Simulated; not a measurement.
What PBE and CCSD(T) cost for CH6GeOSi

CH6GeOSi (SMILES O=[CH][GeH2][SiH3]) has 10 atoms, and is taken here as neutral and with spin multiplicity 1. A run at the CCSD(T)/def2-TZVPP level (236 basis functions) took 2.3 min, on 4 threads of an Arm Neoverse V2. Every run below took under five minutes.

Neighbour distances include: Ge–Si 2.38 Å, Ge–C 2.01 Å, C–O 1.20 Å, Ge–H 1.54 Å. Single points, computed with an electronic-structure code. Each run used 4 threads of an Arm Neoverse V2.

Method     Basis                       Energy (hartree)  Correlation energy (hartree)  HOMO–LUMO gap (eV)  Dipole (D)  Wall time  Notes
PBE-D4     def2-TZVPP (236 functions)  −2482.86251       –                             2.94                1.93        2.3 s      also forces
r²SCAN-D4  def2-TZVPP (236 functions)  −2483.36081       –                             3.39                2.06        4.3 s      also forces
PBE0-D4    def2-TZVPP (236 functions)  −2482.94670       –                             5.41                –           2.7 s
ωB97M-V    def2-TZVPP (236 functions)  −2483.26491       –                             9.82                2.22        11 s       also forces
ωB97X-V    def2-TZVPP (236 functions)  −2483.18364       –                             10.04               –           7.5 s
B2PLYP     def2-TZVPP (236 functions)  −2482.87971       –                             –                   –           5.5 s      16 frozen orbitals
MP2        def2-QZVPP (453 functions)  −2481.68249       −1.07605                      –                   –           21 s       16 frozen orbitals
CCSD(T)    def2-TZVPP (236 functions)  −2481.39581       −0.84555                      –                   –           2.3 min    16 frozen orbitals

On like hardware and at like settings, r²SCAN-D4/def2-TZVPP took about 1.9 times as long as PBE-D4/def2-TZVPP, and ωB97M-V/def2-TZVPP about 4.9 times. No ratio to PBE-D4/def2-TZVPP is drawn for the other higher levels, since the runs differ in settings.

The CCSD(T)/def2-TZVPP run was launched with:
    dft run in.yaml --threads 4 --pin off --events-out ev --progress --plain --max-ram 10444MiB

Each time is the wall time of a single run on a shared host, where other jobs can slow it. The times of the program are those of a development build of December 2026. Unless noted, its times include a search for a lower state from other starts. The results hold for the settings shown, and need not be converged.
